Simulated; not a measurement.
# The cost of calculations on LiBe31Se32

The system is a supercell of composition LiBe31Se32 with a charge of −1 per cell. A run at the HSE06 level (64 atoms, 1×1×1 shifted k mesh) finished in 18 s, on one NVIDIA GB200 GPU and 8 threads of an Arm Neoverse V2. Every run below took under a minute.

Cell: 64 atoms, edges of 10.258 Å, angles of 90°, 16.86 Å³ per atom. Single point with forces, populations and analysis of states, run with an electronic-structure code. Settings: plane waves to 420 eV with PAW; a 1×1×1 shifted k mesh; no spin polarisation; symmetry off. HSE06 took 18 s on one NVIDIA GB200 GPU and 8 threads of an Arm Neoverse V2. Result: gap 4.19 eV, largest force 0.035 eV/Å.

Starting cell: 64 atoms, edges of 10.258 Å, angles of 90°, 16.86 Å³ per atom. Its atoms' positions may differ from those above. Relaxation of the atoms, computed with an electronic-structure code. Further output: populations. Settings: plane waves to 420 eV with PAW; a 1×1×1 shifted k mesh; no spin polarisation; symmetry off. PBEsol took 3.3 s on one NVIDIA GB200 GPU and 8 threads of an Arm Neoverse V2. Result: gap 3.17 eV.

The HSE06 run was launched with `dft run in.yaml --threads 8 --pin off --max-ram 118750MiB --runs-dir r --events-out ev --progress --plain --backend cuda --devices 0, --max-vram 170GiB`.

Times are wall-clock times, each measured once on a shared host, where other jobs can slow it. Other jobs may have used the GPU too. The times of the program are those of a development build of December 2026. Gaps lie between the cell's highest filled and lowest empty level on the k mesh. The results hold for the settings shown, and need not be converged.
